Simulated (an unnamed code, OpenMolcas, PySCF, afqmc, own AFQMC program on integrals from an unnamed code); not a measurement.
# What CCSD(T) cost for C2H8OSi

C2H8OSi (SMILES CC[SiH2]O) has 12 atoms, and is taken here as neutral and with spin multiplicity 1. A run at the CCSD(T)/def2-TZVPP level (247 basis functions) finished in 39 s in the unnamed code, on 4 threads of an Intel Xeon Platinum 8581C (Emerald Rapids).

Neighbour distances include: Si–O 1.65 Å, Si–C 1.87 Å, C–C 1.53 Å, Si–H 1.48 to 1.49 Å. Single points, computed with the unnamed code.

| Method | Basis | Energy (hartree) | Correlation energy (hartree) | HOMO–LUMO gap (eV) | Dipole (D) | Wall time | Hardware | Notes |
| --- | --- | --- | --- | --- | --- | --- | --- | --- |
| BLYP-D4 | def2-TZVPP (247 functions) | −445.81219 | – | 6.14 | – | 1.1 s | 4 threads, Intel Xeon Platinum 8581C (Emerald Rapids) |  |
| revPBE-D4 | def2-TZVPP (247 functions) | −445.77611 | – | 6.24 | – | 1.0 s | 4 threads, Intel Xeon Platinum 8581C (Emerald Rapids) |  |
| B97M-V | def2-TZVPP (247 functions) | −445.77218 | – | 6.81 | – | 3.5 s | 4 threads, Intel Xeon Platinum 8581C (Emerald Rapids) |  |
| r²SCAN-D4 | def2-TZVPP (247 functions) | −445.75315 | – | 7.03 | 1.59 | 2.0 s | 4 threads, Intel Xeon Platinum 8581C (Emerald Rapids) | also forces |
| HF | cc-pVDZ (100 functions) | −444.23641 | – | 15.51 | – | 1.8 s | 1 thread, AMD EPYC 9R45 (Zen 5) |  |
| HSE06-D4 | def2-TZVPP (247 functions) | −445.55234 | – | 7.65 | – | 1.4 s | 4 threads, Intel Xeon Platinum 8581C (Emerald Rapids) |  |
| PBE0-D4 | def2-TZVPP (247 functions) | −445.56832 | – | 8.43 | – | 1.3 s | 4 threads, Intel Xeon Platinum 8581C (Emerald Rapids) |  |
| ωB97X-V | def2-TZVPP (247 functions) | −445.77448 | – | 12.78 | – | 3.0 s | 4 threads, Intel Xeon Platinum 8581C (Emerald Rapids) |  |
| B2PLYP | def2-TZVPP (247 functions) | −445.61890 | – | – | – | 2.2 s | 4 threads, Intel Xeon Platinum 8581C (Emerald Rapids) | 8 frozen orbitals |
| MP2 | def2-QZVPP (481 functions) | −445.11361 | −0.77699 | – | – | 10 s | 4 threads, Intel Xeon Platinum 8581C (Emerald Rapids) | 8 frozen orbitals |
| RPA@PBE | def2-TZVPP (247 functions) | −445.49748 | −1.22424 | – | – | 2.3 s | 4 threads, Intel Xeon Platinum 8581C (Emerald Rapids) | 8 frozen orbitals |
| CCSD(T) | def2-TZVPP (247 functions) | −445.11664 | −0.79699 | – | – | 39 s | 4 threads, Intel Xeon Platinum 8581C (Emerald Rapids) | 8 frozen orbitals |

At the same numerical settings on the same kind of machine, B2PLYP/def2-TZVPP took about 2.1 times as long as BLYP-D4/def2-TZVPP, RPA@PBE/def2-TZVPP about 2.2 times and CCSD(T)/def2-TZVPP about 37 times. No ratio to BLYP-D4/def2-TZVPP is drawn for r²SCAN-D4/def2-TZVPP or MP2/def2-QZVPP, since the runs differ in settings.

Another geometry was used too. Neighbour distances include: Si–O 1.67 Å, Si–C 1.88 Å, C–C 1.53 Å, Si–H 1.49 to 1.50 Å. Single point, run with afqmc (an in-house AFQMC program). Settings: def2-TZVP (178 functions); 26 correlated electrons; integrals made beforehand; AFQMC/HF (phaseless, with the HF trial state; statistical error 1.72 millihartree) on one NVIDIA H100 GPU and 2 threads of an AMD EPYC 7R13 (Zen 3). Result: energy −445.09761 hartree.

Neighbour distances include: Si–O 1.65 Å, Si–C 1.87 Å, C–C 1.53 Å, Si–H 1.48 to 1.49 Å. Single points, computed with PySCF 2.14.0. Settings: cc-pVDZ (100 functions). Each run used 1 thread of an Intel Xeon at 2.7 GHz.

| Method | Energy (hartree) | Correlation energy (hartree) | HOMO–LUMO gap (eV) | Dipole (D) | Notes |
| --- | --- | --- | --- | --- | --- |
| PBE | −445.42010 | – | 6.45 | 1.55 |  |
| r²SCAN | −445.66286 | – | 7.33 | 1.59 |  |
| B3LYP | −445.80148 | – | 8.30 | 1.57 |  |
| CCSD(T) | −444.88766 | −0.65126 | – | – | 8 frozen orbitals |

The geometry is the same as just above. Single points, computed with OpenMolcas 26.06. Settings: cc-pVDZ (100 functions). Hardware for each run: 1 thread of an AMD EPYC 7R43 (Zen 3).

| Method | Energy (hartree) | Correlation energy (hartree) | HOMO–LUMO gap (eV) | Dipole (D) | Notes |
| --- | --- | --- | --- | --- | --- |
| PBE | −445.42010 | – | 6.45 | 1.55 | also forces |
| r²SCAN | −445.66288 | – | 7.33 | 1.59 | also forces |
| HF | −444.23641 | – | 15.51 | 1.70 | also forces |
| B3LYP | −445.80148 | – | 8.30 | 1.57 | also forces |
| B2PLYP | −445.48494 | – | – | – | 8 frozen orbitals |
| MP2 | −444.81888 | −0.58247 | – | – | 8 frozen orbitals |
| CCSD(T) | −444.88766 | −0.65126 | – | – | 8 frozen orbitals; Cholesky decomposition |

The CCSD(T)/def2-TZVPP run was launched with `dft run in.yaml --threads 4 --pin off --events-out ev --progress --plain --max-ram 10444MiB`.

Each time is the wall time of a single run on a shared host, where other jobs can slow it. The times of the unnamed code are those of a development build of December 2026. Unless noted, its times include a search for a lower state from other starts. Results belong to these settings; their convergence is not shown here.
